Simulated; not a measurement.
# The cost of calculations on GeSiHO

GeSiHO (SMILES [H+].[O]=[Ge]=[Si-2]) has 4 atoms, and is taken here with a charge of −1 and with spin multiplicity 1. A run at the r²SCAN-D4/def2-SVPD level (93 basis functions) needed 1.4 s, on 2 threads of an Arm Neoverse V2. Every run below took under ten seconds.

Neighbour distances: Ge–Si 2.50 Å, Ge–O 1.64 Å. No bond of normal length joins GeSiO and H, which come within 2.27 Å. Single points, computed with an electronic-structure code. Each run used 2 threads of an Arm Neoverse V2.

| Method | Basis | Energy (hartree) | Wall time | Notes |
| --- | --- | --- | --- | --- |
| r²SCAN-D4 | def2-SVPD (93 functions) | −2441.77373 | 1.4 s | no search from other starts |
| HF | STO-3G (33 functions) | −2411.33293 | 0.18 s |  |

No cost ratio is given, since the runs differ in settings.

The r²SCAN-D4/def2-SVPD run was launched with `dft run input.yaml --threads 2 --pin off --max-ram 4350MiB --events-out events.jsonl --progress --plain --runs-dir runs`.

Each time is the wall time of a single run on a host shared with other jobs, which makes it rough. The times of the program are those of a development build of December 2026. Unless noted, its times include a search for a lower state from other starts. The results hold for the settings shown, and need not be converged.
